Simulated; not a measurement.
# Ti23SbHO48: results and run times by method

The system is a supercell of composition Ti23SbHO48 with a charge of +1 per cell. A run at the r²SCAN level (73 atoms, 1×1×1 shifted k mesh) needed 7.5 s, on one NVIDIA GB200 GPU and 8 threads of an Arm Neoverse V2. Every run below took under a minute.

Cell: 73 atoms, edges of 9.183, 9.183 and 8.817 Å, angles of 90°, 10.18 Å³ per atom. Single point with forces, populations and analysis of states, computed with an electronic-structure code. Settings: plane waves to 500 eV with PAW; a 1×1×1 shifted k mesh; spin-polarised; symmetry off. r²SCAN took 7.5 s on one NVIDIA GB200 GPU and 8 threads of an Arm Neoverse V2. Result: gap 0.05 eV, largest force 0.702 eV/Å, net moment 0.99 μB.

The forces show that the atoms are well away from equilibrium.

Starting cell: 73 atoms, edges of 9.183, 9.183 and 8.817 Å, angles of 90°, 10.18 Å³ per atom. Its atoms' positions may differ from those above. Relaxation of the atoms, run with an electronic-structure code. Further output: populations. Settings: plane waves to 420 eV with PAW; a 1×1×1 shifted k mesh; spin-polarised; symmetry off. PBEsol took 19 s on one NVIDIA GB200 GPU and 8 threads of an Arm Neoverse V2. Result: gap 0.04 eV, net moment 0.99 μB.

The r²SCAN run was launched with `dft run in.yaml --threads 8 --pin off --max-ram 118750MiB --runs-dir r --events-out ev --progress --plain --backend cuda --devices 0, --max-vram 170GiB`.

Each time is the wall time of a single run on a shared host, where other jobs can slow it. Other jobs may have used the GPU too. The program was a development build of December 2026, and later builds may differ in speed. With spin, its times can include a search for a lower state. Gaps lie between the cell's highest filled and lowest empty level on the k mesh. The 1×1×1 mesh is coarse, and a denser one would cost more. Results belong to these settings; their convergence is not shown here.
